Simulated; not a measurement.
# FeO: results and run times by method

FeO has 2 atoms, and is taken here with a charge of −1 and with spin multiplicity 6, which need not be its ground state. A run at the PBE0-D4/def2-SVPD level (57 basis functions) finished in 21 s, on 4 threads of an Intel Xeon at 2.5 GHz (Skylake/Cascade Lake).

Neighbour distances: Fe–O 1.69 Å. Single points, run with an electronic-structure code. Settings: unrestricted. Each one ran with 4 threads of an Intel Xeon at 2.5 GHz (Skylake/Cascade Lake).

| Method | Basis | Energy (hartree) | Wall time | Notes |
| --- | --- | --- | --- | --- |
| LDA | def2-TZVPPD | −1335.99099 | 40 s |  |
| PBE-D4 | def2-TZVPPD | −1338.67228 | 65 s |  |
| r²SCAN-D4 | def2-TZVPPD | −1338.92307 | 53 s |  |
| B3LYP-D4 | def2-TZVPPD | −1339.00315 | 41 s |  |
| PBE0-D4 | def2-SVPD (57 functions) | −1338.39256 | 21 s |  |
| ωB97M-V | def2-TZVPPD | −1338.85807 | 66 s |  |
| B2PLYP | def2-TZVPPD | −1338.74509 | 89 s | 6 frozen orbitals |

No ratio to PBE-D4/def2-TZVPPD is drawn for the higher levels, because of different settings or searches for a lower state.

The PBE0-D4/def2-SVPD run was launched with `dft run input.yaml --threads 4 --pin off --max-ram 10240MiB --backend cpu --events-out ev --progress --plain --runs-dir out`.

Each time is the wall time of a single run on a host shared with other jobs, which makes it rough. The times of the program are those of a development build of December 2026. Unless noted, its times include a search for a lower state from other starts. Results belong to these settings; their convergence is not shown here.
